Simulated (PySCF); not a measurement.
# The cost of calculations on EuN3O6

EuN3O6 has 10 atoms, and is taken here as neutral and with spin multiplicity 1. A run at the ωB97X level (159 basis functions) finished in 21 s in PySCF, on 4 threads of an Intel Xeon Platinum 8259CL (Cascade Lake), building on an earlier run. Every run below took under a minute.

Neighbour distances: Eu–O 2.39 Å, Eu–N 2.85 Å, N–O 1.26 Å. Single points with forces, run with PySCF 2.14.0. Settings: Eu lcecp-1-SVP with ECP52, O def2-SVP, N def2-SVP (159 functions); density fitting; 6 f electrons in the core, outside the multiplicity; started from an earlier run. Hardware for each run: 4 threads of an Intel Xeon Platinum 8259CL (Cascade Lake).
- BP86: 17 s; energy −650.51568 hartree, HOMO–LUMO gap 2.75 eV
- revPBE: 17 s; energy −650.30499 hartree, HOMO–LUMO gap 2.76 eV
- HF: 7.9 s; energy −646.81264 hartree, HOMO–LUMO gap 14.10 eV
- ωB97X: 21 s; energy −650.25144 hartree, HOMO–LUMO gap 10.25 eV

No ratio to BP86 is drawn for ωB97X, because of a start from an earlier run.

The ωB97X run was launched with `OMP_NUM_THREADS=4 python run.py`.

Each time is the wall time of a single run on a host shared with other jobs, which makes it rough. The results hold for the settings shown, and need not be converged.
